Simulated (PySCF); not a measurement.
# The cost of calculations on C4H8ClNSi

C4H8ClNSi (SMILES C=CC[SiH](Cl)N=C) has 15 atoms, and is taken here as neutral and with spin multiplicity 1. An NMR calculation at the PBE0/pcSseg-1 level (173 basis functions) took 39 s in PySCF, on 1 thread of an Intel Xeon at 2.7 GHz. Every run below took under a minute.

Neighbour distances include: Si–Cl 2.02 Å, Si–N 1.72 Å, Si–C 1.91 Å, C–N 1.25 Å. NMR calculation with field gradients, run with PySCF 2.14.0 (with in-house routines). Settings: pcSseg-1 (173 functions); density fitting. PBE0 took 39 s on 1 thread of an Intel Xeon at 2.7 GHz. Result: mean C shielding 70.2 ppm, mean H shielding 26.27 ppm, HOMO–LUMO gap 6.06 eV.

Another geometry was used too. Neighbour distances include: Si–Cl 2.01 Å, Si–N 1.70 Å, Si–C 1.93 Å, C–N 1.26 Å. Single point, computed with PySCF 2.14.0 (with in-house routines). Settings: pcseg-1 (146 functions); density fitting; continuum solvent, water. revPBE took 7.6 s on 1 thread of an Arm Neoverse V2. Result: energy −961.42588 hartree, HOMO–LUMO gap 2.95 eV, dipole 2.53 D.

Each time is the wall time of a single run on a shared host, where other jobs can slow it. Results belong to these settings; their convergence is not shown here.
